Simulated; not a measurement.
# C4H9FOS2: results and run times by method

C4H9FOS2 (SMILES CSCS(=O)C(C)F) has 17 atoms, and is taken here as neutral and with spin multiplicity 1. A run at the CCSD(T)/def2-SVP level (165 basis functions) needed 54 s, on 4 threads of an Arm Neoverse V2. Every run below took under a minute.

Neighbour distances include: S–O 1.52 Å, C–S 1.80 to 1.87 Å, C–F 1.38 Å, C–C 1.51 Å. Single points, run with an electronic-structure code. Each one ran with 4 threads of an Arm Neoverse V2.

| Method | Basis | Energy (hartree) | Correlation energy (hartree) | Wall time | Notes |
| --- | --- | --- | --- | --- | --- |
| MP2 | def2-TZVPP (396 functions) | −1127.72158 | −1.54446 | 11 s | 16 frozen orbitals |
| CCSD(T) | def2-SVP (165 functions) | −1126.80496 | −1.32623 | 54 s | 16 frozen orbitals |

No ratio is drawn from the two times, since the runs differ in settings.

Another geometry was used too. Neighbour distances include: S–O 1.46 Å, C–S 1.81 to 1.89 Å, C–F 1.37 Å, C–C 1.51 Å. Single point, run with an electronic-structure code. Settings: def2-SVP (165 functions); no search from other starts. r²SCAN-D4 took 2.1 s on 4 threads of an Arm Neoverse V2. Result: energy −1128.50381 hartree.

The CCSD(T)/def2-SVP run was launched with `dft run input.yaml --threads 4 --pin off --max-ram 7830MiB --events-out events.jsonl --progress --plain --runs-dir runs`.

Each time is the wall time of a single run on a host shared with other jobs, which makes it rough. The program was a development build of December 2026, and later builds may differ in speed. Unless noted, its times include a search for a lower state from other starts. Results belong to these settings; their convergence is not shown here.
